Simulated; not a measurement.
# Mo2S4: results and run times by method

Mo2S4 has 6 atoms, and is taken here as neutral and with spin multiplicity 1. A run at the CCSD(T)/def2-SVP level (134 basis functions) needed 49 s, on 4 threads of an Arm Neoverse V1, building on an earlier run. Every run below took under a minute.

Neighbour distances: Mo–Mo 2.21 Å, Mo–S 2.12 to 2.40 Å, S–S 2.09 Å. Single points, computed with an electronic-structure code. Settings: no search from other starts; core potential; started from an earlier run. Each one ran with 4 threads of an Arm Neoverse V1.

| Method | Basis | Energy (hartree) | Correlation energy (hartree) | HOMO–LUMO gap (eV) | Dipole (D) | Wall time | Notes |
| --- | --- | --- | --- | --- | --- | --- | --- |
| PBE-D4 | def2-TZVP (228 functions) | −1728.80578 | – | 0.66 | 3.89 | 5.5 s | also forces |
| r²SCAN-D4 | def2-TZVP (228 functions) | −1729.34973 | – | 0.83 | – | 12 s |  |
| CAM-B3LYP-D4 | def2-TZVP (228 functions) | −1729.25917 | – | 4.24 | – | 12 s |  |
| PBE0-D4 | def2-TZVP (228 functions) | −1728.78783 | – | 2.23 | – | 8.0 s |  |
| PBE-QIDH | def2-TZVP (228 functions) | −1728.28867 | – | – | – | 16 s | 20 frozen orbitals |
| CCSD(T) | def2-SVP (134 functions) | −1725.98810 | −1.41704 | – | – | 49 s | 20 frozen orbitals |

No ratio to PBE-D4/def2-TZVP is drawn for the higher levels, since the runs differ in settings. The T1 diagnostic reaches 0.069, so coupled cluster is less dependable here than usual.

The CCSD(T)/def2-SVP run was launched with `dft run in.yaml --threads 4 --pin off --events-out ev --progress --plain --max-ram 4787MiB`.

Times are wall-clock times, each measured once on a host shared with other jobs, which makes it rough. The program was a development build of December 2026, and later builds may differ in speed. The results hold for the settings shown, and need not be converged.
